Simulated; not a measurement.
# How long does r²SCAN take for CHS2Si?

CHS2Si (SMILES [Si]=C[S+]=S) has 5 atoms, and is taken here with a charge of +1 and with spin multiplicity 1. A run at the r²SCAN-D4/def2-SVP level (73 basis functions) needed 3.9 s, on 1 thread of an Intel Xeon at 2.5 GHz (Skylake/Cascade Lake). Every run below took under ten seconds.

Neighbour distances: S–S 1.91 Å, C–S 1.72 Å, Si–C 1.83 Å, C–H 1.09 Å. Single points, computed with an electronic-structure code. Each one ran with 1 thread of an Intel Xeon at 2.5 GHz (Skylake/Cascade Lake).

| Method | Basis | Energy (hartree) | Wall time | Notes |
| --- | --- | --- | --- | --- |
| r²SCAN-D4 | def2-SVP (73 functions) | −1123.72876 | 3.9 s | no search from other starts |
| HF | STO-3G (33 functions) | −1109.62362 | 0.90 s |  |

No ratio is drawn from the two times, since the runs differ in settings.

The r²SCAN-D4/def2-SVP run was launched with `dft run input.yaml --threads 1 --pin off --max-ram 2610MiB --events-out events.jsonl --progress --plain --runs-dir runs`.

Times are wall-clock times, each measured once on a shared host, where other jobs can slow it. The program was a development build of December 2026, and later builds may differ in speed. Unless noted, its times include a search for a lower state from other starts. The results hold for the settings shown, and need not be converged.
